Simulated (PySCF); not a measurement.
# C3HF7O3S at 2 levels of theory: results, times and hardware

C3HF7O3S (SMILES O=S(=O)(O)C(F)(F)C(F)(F)C(F)(F)F) has 15 atoms, and is taken here as neutral and with spin multiplicity 1. An NMR calculation at the PBE0/pcSseg-1 level (250 basis functions) finished in 36 s in PySCF, on 2 threads of an Intel Xeon 6975P-C (Granite Rapids). Every run below took under five minutes.

Neighbour distances include: S–O 1.44 to 1.60 Å, C–S 1.87 Å, C–F 1.32 to 1.35 Å, C–C 1.55 Å. NMR calculations, computed with PySCF 2.14.0 (with in-house routines). Settings: density fitting. Each one ran with 2 threads of an Intel Xeon 6975P-C (Granite Rapids).

| Method | Basis | Mean C shielding (ppm) | Mean H shielding (ppm) | HOMO–LUMO gap (eV) | Wall time | Notes |
| --- | --- | --- | --- | --- | --- | --- |
| KT3 | pcSseg-2 (525 functions) | 60.6 | 26.27 | 7.00 | 2.0 min |  |
| PBE0 | pcSseg-1 (250 functions) | 66.2 | 26.25 | 9.62 | 36 s | also field gradients and fields on a grid |

No ratio is drawn from the two times, since the runs differ in settings.

Times are wall-clock times, each measured once on a host shared with other jobs, which makes it rough. Results belong to these settings; their convergence is not shown here.
